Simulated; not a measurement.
# What PBE and CCSD(T) cost for CoBr2

CoBr2 has 3 atoms, and is taken here as neutral and with spin multiplicity 6, which need not be its ground state. A run at the CCSD(T)/def2-SVP level (95 basis functions) took 60 s, on 4 threads of an Arm Neoverse V1, building on an earlier run.

Neighbour distances: Co–Br 2.30 Å. Single points, run with an electronic-structure code. Settings: unrestricted; no search from other starts. Each one ran with 4 threads of an Arm Neoverse V1.

| Method | Basis | Energy (hartree) | Correlation energy (hartree) | Wall time | Notes |
| --- | --- | --- | --- | --- | --- |
| BLYP-D4 | def2-TZVP (141 functions) | −6531.22312 | – | 6.5 s | started from an earlier run |
| PBE-D4 | def2-TZVP (141 functions) | −6530.08035 | – | 6.5 s | started from an earlier run |
| B97M-V | def2-TZVP (141 functions) | −6529.84529 | – | 36 s | started from an earlier run |
| r²SCAN-D4 | def2-TZVP (141 functions) | −6531.04222 | – | 18 s | started from an earlier run |
| HF | 6-31G (81 functions) | −6525.31159 | – | 3.3 s |  |
| CAM-B3LYP-D4 | def2-TZVP (141 functions) | −6531.38826 | – | 12 s | started from an earlier run |
| PBE0-D4 | def2-TZVP (141 functions) | −6530.23988 | – | 10 s | started from an earlier run |
| ωB97M-V | def2-TZVP (141 functions) | −6530.68341 | – | 29 s | started from an earlier run |
| MP2 | def2-TZVP (141 functions) | −6527.22549 | −0.98718 | 15 s | 23 frozen orbitals; started from an earlier run |
| RPA@PBE | def2-TZVP (141 functions) | −6527.65682 | −1.63461 | 4.8 s | 23 frozen orbitals; started from an earlier run |
| CCSD(T) | def2-SVP (95 functions) | −6526.17684 | −0.75637 | 60 s | 23 frozen orbitals; started from an earlier run |

No ratio to PBE-D4/def2-TZVP is drawn for the higher levels, because of different settings or a start from an earlier run. The T1 diagnostic reaches 0.078, so coupled cluster is less dependable here than usual.

The CCSD(T)/def2-SVP run was launched with `dft run in.yaml --threads 4 --pin off --events-out ev --progress --plain --max-ram 3916MiB`.

Times are wall-clock times, each measured once on a shared host, where other jobs can slow it. The program was a development build of December 2026, and later builds may differ in speed. The results hold for the settings shown, and need not be converged.
